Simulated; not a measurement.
Li2SnN2: results and run times by method

The system is a crystal of composition Li2SnN2. A relaxation of cell and atoms at the r²SCAN level (5 atoms, 9×9×6 k mesh) took 49 s, on 1 thread of an Arm Neoverse V1. Every run below took under a minute.

Starting cell: 5 atoms, space group P-3m1, edges of 3.291, 3.291 and 5.479 Å, angles of 90°, 90° and 120°, 10.28 Å³ per atom. Relaxations of cell and atoms, computed with an electronic-structure code. Settings: a 9×9×6 k mesh; no spin polarisation.

Method  Basis        Relaxed volume (Å³/atom)  Gap (eV)  Wall time  Hardware
PBE     PAW, 420 eV  10.29                     1.86      7.0 s      1 thread, Intel Xeon 6975P-C (Granite Rapids)
r²SCAN  PAW, 500 eV  9.99                      2.55      49 s       1 thread, Arm Neoverse V1

No cost ratio is given, since the runs differ in hardware and settings.

The r²SCAN run was launched with:
    dft run input.yaml --threads 1 --pin off --max-ram 2560MiB --backend cpu --events-out ev --progress --plain --runs-dir out

Each time is the wall time of a single run on a host shared with other jobs, which makes it rough. The program was a development build of December 2026, and later builds may differ in speed. Gaps are read on the k mesh, which can miss the band edges. Results belong to these settings; their convergence is not shown here.
